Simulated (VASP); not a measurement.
# The cost of calculations on Ti3Sb2P6O24

The system is a periodic cell of composition Ti3Sb2P6O24. A run at the r²SCAN level (35 atoms, 3×3×3 k mesh) finished in 6.8 min in VASP, on one NVIDIA H100 GPU and 1 MPI rank on an AMD EPYC 7R13 (Zen 3).

Cell: 35 atoms, space group R3, edges of 8.808 Å, angles of 59.3°, 13.59 Å³ per atom. Single points with forces, stress and field gradients, run with VASP 6.6.1. Settings: a 3×3×3 k mesh; no spin polarisation. Each run used one NVIDIA H100 GPU and 1 MPI rank on an AMD EPYC 7R13 (Zen 3).

| Method | Basis | Gap (eV) | Pressure (GPa) | Largest force (eV/Å) | Wall time |
| --- | --- | --- | --- | --- | --- |
| PBE | PAW (O, P, Sb, Ti_sv), 520 eV | 2.18 | 0.2 | 0.239 | 2.0 min |
| r²SCAN | PAW (O, P, Sb, Ti_sv), 580 eV | 2.49 | −5.4 | 0.781 | 6.8 min |

No ratio is drawn from the two times, since the runs differ in settings. The time of r²SCAN includes a first step with PBE, which took 2.4 min. A busy host probably lengthened the runs of PBE and r²SCAN.

Each step of the r²SCAN run was launched with `mpirun -np 1 vasp_std > vasp.out`.

Each time is the wall time of a single run on a shared host, where other jobs can slow it. Other jobs may have used the GPU too. Gaps are read on the k mesh, which can miss the band edges. The results hold for the settings shown, and need not be converged.
